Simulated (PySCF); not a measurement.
# Timings for C7H13F: CAM-B3LYP and PBE0

C7H13F (SMILES C=CCC(CC)CF) has 21 atoms, and is taken here as neutral and with spin multiplicity 1. An NMR calculation at the PBE0/pcSseg-1 level (201 basis functions) finished in 88 s in PySCF, on 1 thread of an Intel Xeon at 2.5 GHz.

Neighbour distances: C–F 1.38 Å, C–C 1.33 to 1.53 Å, C–H 1.09 to 1.11 Å. TDDFT calculation with polarisability, computed with PySCF 2.14.0 (with in-house routines). Settings: def2-SVPD (267 functions); density fitting; continuum solvent, chloroform. CAM-B3LYP (6 singlets) took 2.7 min on 1 thread of an Intel Xeon at 2.5 GHz. Result: lowest singlet excitation 7.15 eV, HOMO–LUMO gap 10.11 eV.

The geometry is the same as above. NMR calculation, run with PySCF 2.14.0 (with in-house routines). Settings: pcSseg-1 (201 functions); density fitting; continuum solvent, chloroform. PBE0 took 88 s on 1 thread of an Intel Xeon at 2.5 GHz. Result: mean C shielding 116.3 ppm, mean H shielding 28.46 ppm, HOMO–LUMO gap 7.74 eV.

Times are wall-clock times, each measured once on a shared host, where other jobs can slow it. Results belong to these settings; their convergence is not shown here.
